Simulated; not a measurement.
# The cost of calculations on C2H3BN

C2H3BN has 7 atoms, and is taken here as neutral and with spin multiplicity 2. A run at the CCSD(T)/def2-TZVPP level (166 basis functions) finished in 2.4 min, on 2 threads of an Arm Neoverse V1.

Neighbour distances include: C–N 1.52 Å, C–C 1.32 Å, B–N 1.57 Å, B–C 1.51 to 1.69 Å. Single points, run with an electronic-structure code. Settings: def2-TZVPP (166 functions); unrestricted. Hardware for each run: 2 threads of an Arm Neoverse V1.
- PBE-D4: 3.3 s; energy −157.28623 hartree
- r²SCAN-D4: 8.0 s; energy −157.39351 hartree
- B3LYP-D4: 4.2 s; energy −157.49683 hartree
- PBE0-D4: 4.2 s; energy −157.29429 hartree
- ωB97M-V: 14 s; energy −157.42379 hartree
- CCSD(T) (4 frozen orbitals): 2.4 min; energy −157.13345 hartree, correlation energy −0.65103 hartree

No ratio to PBE-D4 is drawn for the higher levels, because of different settings or searches for a lower state.

The CCSD(T) run was launched with `dft run in.yaml --threads 2 --pin off --events-out ev --progress --plain --max-ram 4352MiB`.

Times are wall-clock times, each measured once on a shared host, where other jobs can slow it. The times of the program are those of a development build of December 2026. Unless noted, its times include a search for a lower state from other starts. Results belong to these settings; their convergence is not shown here.
